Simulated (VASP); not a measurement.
# Timings for Sc: PBEsol and r²SCAN

The system is a crystal of composition Sc. A run at the r²SCAN level (3 atoms, 6×6×6 k mesh) took 37 min in VASP, with 1 MPI rank on an AMD EPYC (Zen 5).

Cell: 3 atoms, space group R-3m, edges of 8.613 Å, angles of 23.2°, 29.06 Å³ per atom. Single points with forces, stress and fields on a grid, computed with VASP 6.6.1. Settings: a 6×6×6 k mesh; no spin polarisation.
- PBEsol (plane waves to 520 eV with PAW (Sc_sv)): 14 min with 1 MPI rank on an AMD EPYC 7R43 (Zen 3); no gap, pressure −8.2 GPa, largest force 0.081 eV/Å
- r²SCAN (plane waves to 550 eV with PAW (Sc_sv)): 37 min with 1 MPI rank on an AMD EPYC (Zen 5); no gap, pressure −6.3 GPa, largest force 0.107 eV/Å

No ratio is drawn from the two times, since the runs differ in hardware and settings. The time of r²SCAN includes a first step with PBE, which took 6.4 min.

Each step of the r²SCAN run was launched with `mpirun -np 1 vasp_std > vasp.out`.

Times are wall-clock times, each measured once on a host shared with other jobs, which makes it rough. Results belong to these settings; their convergence is not shown here.
